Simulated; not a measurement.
# What PBE and PBE0 cost for C14H14Ru

C14H14Ru has 29 atoms, and is taken here with a charge of +1 and with spin multiplicity 2. A run at the PBE0-D4/def2-SVP level (297 basis functions) took 3.4 min, on 4 threads of an Arm Neoverse V2.

Neighbour distances: Ru–C 2.16 to 2.18 Å, C–C 1.34 to 1.46 Å, C–H 1.09 to 1.10 Å. Single points, computed with an electronic-structure code. Settings: def2-SVP (297 functions); unrestricted; no search from other starts; core potential. Hardware for each run: 4 threads of an Arm Neoverse V2.
- PBE-D4 (started from an earlier run): 30 s; energy −635.54465 hartree
- r²SCAN-D4 (started from an earlier run): 59 s; energy −635.91429 hartree
- PBE0-D4: 3.4 min; energy −635.55948 hartree

No ratio to PBE-D4 is drawn for r²SCAN-D4 or PBE0-D4, because of different settings or a start from an earlier run.

The PBE0-D4 run was launched with `dft run in.yaml --threads 4 --pin off --events-out ev --progress --plain --max-ram 6963MiB`.

Times are wall-clock times, each measured once on a shared host, where other jobs can slow it. The times of the program are those of a development build of December 2026. Results belong to these settings; their convergence is not shown here.
